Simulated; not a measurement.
# How long does CCSD(T) take for BSiH3F?

BSiH3F has 6 atoms, and is taken here with a charge of −1 and with spin multiplicity 1. A run at the CCSD(T)/def2-TZVPPD level (176 basis functions) finished in 24 s, on 2 threads of an Arm Neoverse V2.

Neighbour distances: B–Si 1.85 Å, Si–H 1.67 Å, B–H 1.32 to 1.36 Å. No bond of normal length joins BSiH3 and F, which come within 1.42 Å. Single points, run with an electronic-structure code. Settings: def2-TZVPPD (176 functions). Hardware for each run: 2 threads of an Arm Neoverse V2.

| Method | Energy (hartree) | Correlation energy (hartree) | HOMO–LUMO gap (eV) | Wall time | Notes |
| --- | --- | --- | --- | --- | --- |
| PBE-D4 | −415.71245 | – | – | 1.4 s |  |
| r²SCAN-D4 | −415.89982 | – | – | 2.6 s |  |
| B3LYP-D4 | −416.02426 | – | – | 2.0 s |  |
| PBE0-D4 | −415.73303 | – | 3.79 | 1.7 s |  |
| ωB97M-V | −415.91902 | – | – | 6.0 s |  |
| CCSD(T) | −415.31756 | −0.57687 | – | 24 s | 7 frozen orbitals |

With matching settings and hardware, r²SCAN-D4 took about 1.9 times as long as PBE-D4, ωB97M-V about 4.3 times and CCSD(T) about 17 times.

The CCSD(T) run was launched with `dft run in.yaml --threads 2 --pin off --events-out ev --progress --plain --max-ram 4352MiB`.

Each time is the wall time of a single run on a host shared with other jobs, which makes it rough. The times of the program are those of a development build of December 2026. Unless noted, its times include a search for a lower state from other starts. Results belong to these settings; their convergence is not shown here.
